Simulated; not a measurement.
# B2H4O2F2 at 2 levels of theory: results, times and hardware

B2H4O2F2 (SMILES [OH2+][BH2-][O+]=[B-](F)F) has 10 atoms, and is taken here as neutral and with spin multiplicity 1. A run at the r²SCAN-D4/def2-SVP level (104 basis functions) took 2.0 s, on 2 threads of an Arm Neoverse V2. Every run below took under ten seconds.

Neighbour distances: B–F 1.33 to 1.37 Å, B–O 1.28 to 1.69 Å, O–H 0.97 Å, B–H 1.18 Å. Single points, computed with an electronic-structure code. Each one ran with 2 threads of an Arm Neoverse V2.
- r²SCAN-D4 (def2-SVP, 104 functions; no search from other starts): 2.0 s; energy −401.94883 hartree, HOMO–LUMO gap 7.01 eV
- HF (STO-3G, 34 functions): 0.14 s; energy −395.04988 hartree

No ratio is drawn from the two times, since the runs differ in settings.

The r²SCAN-D4/def2-SVP run was launched with `dft run input.yaml --threads 2 --pin off --max-ram 5220MiB --events-out events.jsonl --progress --plain --runs-dir runs`.

Each time is the wall time of a single run on a shared host, where other jobs can slow it. The program was a development build of December 2026, and later builds may differ in speed. Unless noted, its times include a search for a lower state from other starts. Results belong to these settings; their convergence is not shown here.
